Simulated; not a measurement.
How long does PBE0 take for TiBr4?

TiBr4 has 5 atoms, and is taken here with a charge of −1 and with spin multiplicity 2. A run at the PBE0-D4/def2-TZVPD level (276 basis functions) finished in 4.1 s, on one NVIDIA H100 GPU and 2 threads of an AMD EPYC 7R13 (Zen 3). Every run below took under ten seconds.

Neighbour distances: Ti–Br 2.31 Å. Single points, computed with an electronic-structure code. Settings: def2-TZVPD (276 functions); unrestricted; no search from other starts. Each one ran with one NVIDIA H100 GPU and 2 threads of an AMD EPYC 7R13 (Zen 3).

Method        Energy (hartree)  Wall time  Notes
PBE-D4        −11144.69803      2.9 s      started from an earlier run
CAM-B3LYP-D4  −11146.99935      4.0 s      started from an earlier run
PBE0-D4       −11145.07439      4.1 s

No ratio to PBE-D4 is drawn for CAM-B3LYP-D4 or PBE0-D4, because of different settings or a start from an earlier run. The highest filled level lies above zero in at least one run, where the extra charge is then held only by the finite basis.

The PBE0-D4 run was launched with:
    dft run in.yaml --threads 2 --pin off --events-out ev --progress --plain --max-ram 20480MiB --backend cuda --devices 0, --max-vram 18GiB

Times are wall-clock times, each measured once on a shared host, where other jobs can slow it. Other jobs may have used the GPU too. The times of the program are those of a development build of December 2026. The results hold for the settings shown, and need not be converged.
